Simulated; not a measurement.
# How long does HSE06 take for ZnSi17N23?

The system is a supercell of composition ZnSi17N23. A run at the HSE06 level (41 atoms, 1×1×1 shifted k mesh) took 38 s, on 8 threads of an Intel Xeon Platinum 8488C (Sapphire Rapids), building on an earlier run.

Cell: 41 atoms, edges of 7.663, 7.663 and 8.778 Å, angles of 90°, 90° and 120°, 10.89 Å³ per atom. Single points with forces, run with an electronic-structure code. Settings: spin-polarised; total moment held. Hardware for each run: 8 threads of an Intel Xeon Platinum 8488C (Sapphire Rapids).

| Method | Basis | k mesh | Gap (eV) | Largest force (eV/Å) | Net moment (μB) | Wall time | Notes |
| --- | --- | --- | --- | --- | --- | --- | --- |
| PBE | PAW (an earlier set), 420 eV | 2×2×2 shifted | 0.77 | 0.223 | 1.00 | 11 s | started from an earlier run; also populations, field gradients and analysis of states |
| r²SCAN | PAW (an earlier set), 500 eV | 1×1×1 shifted | 1.27 | 0.359 | 1.00 | 7.5 s |  |
| HSE06 | PAW (an earlier set), 420 eV | 1×1×1 shifted | 1.79 | 0.529 | 1.00 | 38 s | started from an earlier run; also populations, field gradients and analysis of states |

No ratio to PBE is drawn for r²SCAN or HSE06, since the runs differ in settings. At one k point in this cell, the results of HSE06 may be off.

The HSE06 run was launched with `dft run input.yaml --threads 8 --pin off --max-ram 19783MiB --backend cpu --events-out ev --progress --plain --runs-dir out`.

Each time is the wall time of a single run on a shared host, where other jobs can slow it. The times of the program are those of a development build of December 2026. With spin, its times can include a search for a lower state. Gaps lie between the cell's highest filled and lowest empty level on the k mesh. The 1×1×1 mesh is coarse, and a denser one would cost more. Results belong to these settings; their convergence is not shown here.
